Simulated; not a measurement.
# The cost of calculations on CH2BO

CH2BO (SMILES [C-]#[B-]O.[H+]) has 5 atoms, and is taken here with a charge of −1 and with spin multiplicity 1. A run at the r²SCAN-D4/def2-SVPD level (79 basis functions) took 2.7 s, on 1 thread of an Arm Neoverse V1. Every run below took under ten seconds.

Neighbour distances: B–O 1.28 Å, B–C 1.46 Å, O–H 1.11 Å. No bond of normal length joins CHBO and H, which come within 1.22 Å. Single points, run with an electronic-structure code. Each run used 1 thread of an Arm Neoverse V1.

| Method | Basis | Energy (hartree) | Wall time | Notes |
| --- | --- | --- | --- | --- |
| r²SCAN-D4 | def2-SVPD (79 functions) | −139.01662 | 2.7 s | no search from other starts |
| HF | STO-3G (17 functions) | −136.31775 | 0.10 s |  |

No ratio is drawn from the two times, since the runs differ in settings.

The r²SCAN-D4/def2-SVPD run was launched with `dft run input.yaml --threads 1 --pin off --max-ram 2610MiB --events-out events.jsonl --progress --plain --runs-dir runs`.

Each time is the wall time of a single run on a host shared with other jobs, which makes it rough. The program was a development build of December 2026, and later builds may differ in speed. Unless noted, its times include a search for a lower state from other starts. Results belong to these settings; their convergence is not shown here.
